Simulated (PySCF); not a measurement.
# Timings for C5H12FPSi: CAM-B3LYP and PBE0

C5H12FPSi (SMILES CC(C)C(F)=PC[SiH3]) has 20 atoms, and is taken here as neutral and with spin multiplicity 1. An NMR calculation at the PBE0/pcSseg-1 level (210 basis functions) took 36 s in PySCF, on 1 thread of an Intel Xeon 6975P-C (Granite Rapids).

Neighbour distances include: C–P 1.68 to 1.85 Å, Si–C 1.91 Å, C–F 1.36 Å, C–C 1.50 to 1.53 Å. NMR calculation with field gradients and fields on a grid, run with PySCF 2.14.0 (with in-house routines). Settings: pcSseg-1 (210 functions); density fitting. PBE0 took 36 s on 1 thread of an Intel Xeon 6975P-C (Granite Rapids). Result: mean C shielding 120.6 ppm, mean H shielding 29.62 ppm, HOMO–LUMO gap 5.41 eV.

Another geometry was used too. Neighbour distances include: C–P 1.69 to 1.86 Å, Si–C 1.89 Å, C–F 1.34 Å, C–C 1.50 to 1.53 Å. TDDFT calculation with polarisability, run with PySCF 2.14.0 (with in-house routines). Settings: def2-SVPD (267 functions); density fitting; continuum solvent, benzene. CAM-B3LYP (6 singlets) took 60 s on 1 thread of an Arm Neoverse V2. Result: lowest singlet excitation 4.86 eV, HOMO–LUMO gap 7.66 eV.

Each time is the wall time of a single run on a host shared with other jobs, which makes it rough. Results belong to these settings; their convergence is not shown here.
